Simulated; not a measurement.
Timings for Zr7: PBE, RPA@PBE and more

Zr7 has 7 atoms, and is taken here with a charge of +1 and with spin multiplicity 2. A run at the RPA@PBE/def2-TZVP level (280 basis functions) took 63 s, on 4 threads of an Arm Neoverse V1, building on an earlier run. Every run below took under five minutes.

Neighbour distances: Zr–Zr 2.81 to 3.11 Å. Single points, run with an electronic-structure code. Settings: def2-TZVP (280 functions); unrestricted; no search from other starts; core potential; started from an earlier run. Each run used 4 threads of an Arm Neoverse V1.

Method     Energy (hartree)  Correlation energy (hartree)  Wall time  Notes
LDA        −328.39066        –                             28 s
PBE-D4     −329.19355        –                             68 s
r²SCAN-D4  −329.15787        –                             3.9 min
PBE0-D4    −328.90956        –                             4.2 min
MP2        −327.26421        −2.13952                      2.1 min    no frozen orbitals
RPA@PBE    −328.24712        −3.42326                      63 s       no frozen orbitals

No ratio to PBE-D4 is drawn for the higher levels, because of a start from an earlier run. ⟨S²⟩ of the unrestricted determinant reaches 8.26, against 0.75 for a pure spin state.

The RPA@PBE run was launched with:
    dft run in.yaml --threads 4 --pin off --events-out ev --progress --plain --max-ram 4787MiB

Times are wall-clock times, each measured once on a shared host, where other jobs can slow it. The program was a development build of December 2026, and later builds may differ in speed. The results hold for the settings shown, and need not be converged.
